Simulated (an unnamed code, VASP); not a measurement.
The cost of calculations on Ga3BiP2

The system is a crystal of composition Ga3BiP2. A run at the HSE06 level (6 atoms, 6×6×2 k mesh) needed 47 s in the unnamed code, on one NVIDIA H100 GPU and 2 threads of an AMD EPYC 7R13 (Zen 3).

Cell: 6 atoms, space group P3m1, edges of 4.055, 4.055 and 10.047 Å, angles of 90°, 90° and 120°, 23.84 Å³ per atom. Single points with forces, stress and bands on a path, run with the unnamed code. Settings: no spin polarisation.

Method  Basis        k mesh   Gap (eV)  Pressure (GPa)  Largest force (eV/Å)  Wall time  Hardware                                            Notes
PBE     PAW, 420 eV  12×12×4  none      2.2             0.134                 24 s       2 threads, AMD EPYC 7R13 (Zen 3)                    also fields on a grid
r²SCAN  PAW, 500 eV  12×12×4  none      −0.1            0.151                 28 s       2 threads, AMD EPYC 7R13 (Zen 3)
HSE06   PAW, 420 eV  6×6×2    none      0.2             0.128                 47 s       1 × NVIDIA H100 + 2 threads, AMD EPYC 7R13 (Zen 3)

No ratio to PBE is drawn for r²SCAN or HSE06, since the runs differ in hardware or settings.

Starting cell: 6 atoms, space group P3m1, edges of 4.093, 4.093 and 10.222 Å, angles of 90°, 90° and 120°, 24.72 Å³ per atom. Relaxation of cell and atoms, computed with VASP 6.6.1. Settings: plane waves to 550 eV with PAW (Bi_d, Ga_d, P); a 6×6×2 k mesh; no spin polarisation; r²SCAN. Result: relaxed volume 23.82 Å³/atom, no gap.

r²SCAN includes a first relaxation with PBE.

Each step of the r²SCAN (VASP) run was launched with:
    mpirun -np 1 vasp_std > vasp.out

Times are wall-clock times, each measured once on a host shared with other jobs, which makes it rough. Other jobs may have used the GPU too. The times of the unnamed code are those of a development build of December 2026. Results belong to these settings; their convergence is not shown here.
